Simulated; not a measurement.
# Timings for GeSi2H7: ωB97X and B2GP-PLYP

GeSi2H7 (SMILES [SiH2][GeH2][SiH3]) has 10 atoms, and is taken here as neutral and with spin multiplicity 4, which need not be its ground state. A run at the B2GP-PLYP/def2-SVPD level (142 basis functions) took 56 s, on 4 threads of an Arm Neoverse V2. Every run below took under a minute.

Neighbour distances: Ge–Si 2.26 to 2.40 Å, Ge–H 1.55 to 1.65 Å, Si–H 1.47 to 1.58 Å. The geometry need not be a minimum. Single point, run with an electronic-structure code. Settings: def2-mTZVP (101 functions); unrestricted. ωB97X took 37 s on 4 threads of an Arm Neoverse V2. Result: energy −2659.93128 hartree.

Another geometry was used too. Neighbour distances: Ge–Si 2.17 to 2.20 Å, Ge–H 1.46 to 1.53 Å, Si–H 1.34 to 1.65 Å. The geometry need not be a minimum. Single point with forces, computed with an electronic-structure code. Settings: def2-SVPD (142 functions); unrestricted. B2GP-PLYP (19 frozen orbitals) took 56 s on 4 threads of an Arm Neoverse V2. Result: energy −2658.53028 hartree.

The B2GP-PLYP/def2-SVPD run was launched with `dft run in.yaml --threads 4 --pin off --events-out ev --progress --plain --max-ram 10444MiB`.

Each time is the wall time of a single run on a host shared with other jobs, which makes it rough. The times of the program are those of a development build of December 2026. Unless noted, its times include a search for a lower state from other starts. Results belong to these settings; their convergence is not shown here.
